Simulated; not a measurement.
# How long does HSE06 take for Al48N48H?

The system is a supercell of composition Al48N48H. A run at the HSE06 level (97 atoms, 1×1×1 shifted k mesh) needed 41 s, on one NVIDIA H100 GPU and 4 threads of an AMD EPYC 7R13 (Zen 3), building on an earlier run.

Cell: 97 atoms, edges of 10.842, 10.842 and 10.035 Å, angles of 90°, 90° and 120°, 10.53 Å³ per atom. Single points with forces, run with an electronic-structure code. Settings: spin-polarised; total moment held. Each one ran with one NVIDIA H100 GPU and 4 threads of an AMD EPYC 7R13 (Zen 3).

| Method | Basis | k mesh | Gap (eV) | Largest force (eV/Å) | Net moment (μB) | Wall time | Notes |
| --- | --- | --- | --- | --- | --- | --- | --- |
| PBE | PAW (an earlier set), 420 eV | 2×2×2 shifted | 1.17 | 0.016 | 1.00 | 17 s | started from an earlier run; also populations, field gradients and analysis of states |
| r²SCAN | PAW (an earlier set), 500 eV | 1×1×1 shifted | 1.88 | 0.051 | 1.00 | 5.0 s |  |
| HSE06 | PAW (an earlier set), 420 eV | 1×1×1 shifted | 2.61 | 0.165 | 1.00 | 41 s | started from an earlier run; also populations, field gradients and analysis of states |

No ratio to PBE is drawn for r²SCAN or HSE06, since the runs differ in settings.

Each time is the wall time of a single run on a shared host, where other jobs can slow it. Other jobs may have used the GPU too. The program was a development build of December 2026, and later builds may differ in speed. With spin, its times can include a search for a lower state. Gaps lie between the cell's highest filled and lowest empty level on the k mesh. Results belong to these settings; their convergence is not shown here.
